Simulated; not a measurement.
# C4H2BrNO3: results and run times by method

C4H2BrNO3 (SMILES O=C(O)c1ncc(Br)o1) has 11 atoms, and is taken here as neutral and with spin multiplicity 1. A run at the CCSD(T)/def2-SVP level (154 basis functions) needed 87 s, on 4 threads of an Arm Neoverse V1. Every run below took under five minutes.

Neighbour distances include: C–Br 1.86 Å, C–O 1.20 to 1.36 Å, C–N 1.30 to 1.37 Å, C–C 1.37 to 1.48 Å. Single points, run with an electronic-structure code. Each run used 4 threads of an Arm Neoverse V1.

| Method | Basis | Energy (hartree) | Correlation energy (hartree) | Wall time | Notes |
| --- | --- | --- | --- | --- | --- |
| MP2 | def2-TZVPP (324 functions) | −3006.02133 | −1.78155 | 15 s | 17 frozen orbitals |
| CCSD(T) | def2-SVP (154 functions) | −3004.92619 | −1.51256 | 87 s | 17 frozen orbitals |

No cost ratio is given, since the runs differ in settings.

Another geometry was used too. Neighbour distances include: C–Br 1.85 Å, C–O 1.20 to 1.35 Å, C–N 1.30 to 1.35 Å, C–C 1.37 to 1.48 Å. Single point, computed with an electronic-structure code. Settings: def2-SVP (154 functions); no search from other starts. r²SCAN-D4 took 2.5 s on 4 threads of an Arm Neoverse V1. Result: energy −3007.33535 hartree.

The CCSD(T)/def2-SVP run was launched with `dft run input.yaml --threads 4 --pin off --max-ram 7830MiB --events-out events.jsonl --progress --plain --runs-dir runs`.

Each time is the wall time of a single run on a host shared with other jobs, which makes it rough. The times of the program are those of a development build of December 2026. Unless noted, its times include a search for a lower state from other starts. The results hold for the settings shown, and need not be converged.
